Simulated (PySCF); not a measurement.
# The cost of calculations on C6H6F4

C6H6F4 (SMILES C=C(C)C(F)C(F)=C(F)F) has 16 atoms, and is taken here as neutral and with spin multiplicity 1. A TDDFT calculation at the PBE0/def2-SVPD level (260 basis functions) took 84 s in PySCF, on 1 thread of an Arm Neoverse V2. Every run below took under five minutes.

Neighbour distances: C–F 1.32 to 1.37 Å, C–C 1.32 to 1.52 Å, C–H 1.08 to 1.10 Å. TDDFT calculations with polarisability, run with PySCF 2.14.0 (with in-house routines). Settings: def2-SVPD (260 functions); density fitting. Hardware for each run: 1 thread of an Arm Neoverse V2.
- PBE0 (6 singlets and 2 triplets; also fields on a grid): 84 s; lowest singlet excitation 6.06 eV, HOMO–LUMO gap 6.98 eV
- ωB97X (1 singlet and 2 triplets; continuum solvent, chloroform): 80 s; lowest singlet excitation 6.53 eV, HOMO–LUMO gap 11.56 eV

No ratio is drawn from the two times, since the runs differ in settings.

Each time is the wall time of a single run on a host shared with other jobs, which makes it rough. The results hold for the settings shown, and need not be converged.
